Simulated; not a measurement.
The cost of calculations on Si9

Si9 has 9 atoms, and is taken here with a charge of −1 and with spin multiplicity 2. A run at the PBE0-D4/def2-TZVPD level (387 basis functions) finished in 51 s, on 4 threads of an Arm Neoverse V1, building on an earlier run.

Neighbour distances: Si–Si 2.27 to 2.75 Å. Single points, run with an electronic-structure code. Settings: def2-TZVPD (387 functions); unrestricted; no search from other starts; started from an earlier run. Each one ran with 4 threads of an Arm Neoverse V1.

Method     Energy (hartree)  Wall time  Notes
PBE-D4     −2604.29554       25 s       also forces
r²SCAN-D4  −2605.32297       66 s
PBE0-D4    −2604.49067       51 s

No ratio to PBE-D4 is drawn for r²SCAN-D4 or PBE0-D4, since the runs differ in settings.

The PBE0-D4 run was launched with:
    dft run in.yaml --threads 4 --pin off --events-out ev --progress --plain --max-ram 6963MiB

Times are wall-clock times, each measured once on a shared host, where other jobs can slow it. The times of the program are those of a development build of December 2026. Results belong to these settings; their convergence is not shown here.
